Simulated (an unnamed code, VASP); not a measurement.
The cost of calculations on Zr

The system is a crystal of composition Zr. A relaxation of cell and atoms at the PBE0 level (1 atom, 5×5×5 k mesh) finished in 21 min in VASP, with 1 MPI rank on an AMD EPYC 9R45 (Zen 5).

Starting cell: 1 atom, space group Im-3m, edges of 3.135 Å, angles of 109.5°, 23.72 Å³ per atom. Relaxations of cell and atoms, run with VASP 6.6.1. Settings: plane waves to 600 eV with PAW (Zr_sv); no spin polarisation.

Method  k mesh    Relaxed volume (Å³/atom)  Gap (eV)  Wall time  Hardware
PBE     10×10×10  22.74                     none      30 s       1 MPI rank, Intel Xeon 6975P-C (Granite Rapids)
r²SCAN  10×10×10  22.98                     none      2.5 min    1 MPI rank, AMD EPYC 9R45 (Zen 5)
PBE0    5×5×5     22.49                     none      21 min     1 MPI rank, AMD EPYC 9R45 (Zen 5)

No ratio to PBE is drawn for r²SCAN or PBE0, since the runs differ in hardware and settings. The cell relaxes to 22.98 Å³ per atom with r²SCAN, against 22.74 with PBE. The time of PBE0 includes a first step with PBE, which took 3.0 s.

The cell is the same as at the start above. Single points with forces and stress, computed with the unnamed code. Settings: no spin polarisation.

Method  Basis              k mesh    Gap (eV)  Pressure (GPa)  Hardware
PBE     all-electron LAPW  6×6×6     none      −4.1            1 thread, AMD EPYC 9R45 (Zen 5)
r²SCAN  PAW, 500 eV        10×10×10  none      −2.7            2 threads, Arm Neoverse V2
HSE06   PAW, 420 eV        6×6×6     none      −3.2            1 × NVIDIA H100 + 2 threads, AMD EPYC 7R13 (Zen 3)
PBE0    PAW, 420 eV        6×6×6     none      −3.5            2 threads, Arm Neoverse V2

No ratio to PBE is drawn for r²SCAN, HSE06 or PBE0, since the runs differ in hardware and settings.

Each step of the PBE0 (VASP) run was launched with:
    mpirun -np 1 vasp_std > vasp.out

Times are wall-clock times, each measured once on a host shared with other jobs, which makes it rough. The 5×5×5 mesh is coarse, and a denser one would cost more. Results belong to these settings; their convergence is not shown here.
